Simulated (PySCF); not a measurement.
# How long does PBE0 take for C10H17N?

C10H17N (SMILES CCCn1cccc1C(C)C) has 28 atoms, and is taken here as neutral and with spin multiplicity 1. An NMR calculation at the PBE0/6-31G* level (188 basis functions) finished in 69 s in PySCF, on 1 thread of an Arm Neoverse N1. Every run below took under five minutes.

Neighbour distances: C–N 1.36 to 1.44 Å, C–C 1.37 to 1.54 Å, C–H 1.07 to 1.09 Å. NMR calculation, computed with PySCF 2.14.0 (with in-house routines). Settings: 6-31G* (188 functions); density fitting. PBE0 took 69 s on 1 thread of an Arm Neoverse N1. Result: mean C shielding 135.1 ppm, mean H shielding 29.87 ppm, HOMO–LUMO gap 6.99 eV.

The geometry is the same as above. Single point, computed with PySCF 2.14.0 (with in-house routines). Settings: 6-31G* (188 functions); density fitting. BLYP took 75 s on 1 thread of an Arm Neoverse N1. Result: energy −445.77184 hartree, HOMO–LUMO gap 4.95 eV, dipole 1.98 D.

Each time is the wall time of a single run on a host shared with other jobs, which makes it rough. Results belong to these settings; their convergence is not shown here.
